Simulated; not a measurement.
# Timings for Si2N2H2: HF and r²SCAN

Si2N2H2 (SMILES N#[Si]N=[SiH2]) has 6 atoms, and is taken here as neutral and with spin multiplicity 1. A run at the r²SCAN-D4/def2-SVP level (74 basis functions) finished in 1.3 s, on 1 thread of an Intel Xeon at 2.7 GHz.

Neighbour distances: Si–N 1.56 to 1.69 Å, Si–H 1.46 Å. Single points, computed with an electronic-structure code. Hardware for each run: 1 thread of an Intel Xeon at 2.7 GHz.

| Method | Basis | Energy (hartree) | HOMO–LUMO gap (eV) | Wall time | Notes |
| --- | --- | --- | --- | --- | --- |
| r²SCAN-D4 | def2-SVP (74 functions) | −689.18425 | 1.86 | 1.3 s | no search from other starts |
| HF | STO-3G (30 functions) | −679.59235 | – | 0.22 s |  |

No cost ratio is given, since the runs differ in settings.

The r²SCAN-D4/def2-SVP run was launched with `dft run input.yaml --threads 1 --pin off --max-ram 2610MiB --events-out events.jsonl --progress --plain --runs-dir runs`.

Each time is the wall time of a single run on a host shared with other jobs, which makes it rough. The program was a development build of December 2026, and later builds may differ in speed. Unless noted, its times include a search for a lower state from other starts. The results hold for the settings shown, and need not be converged.
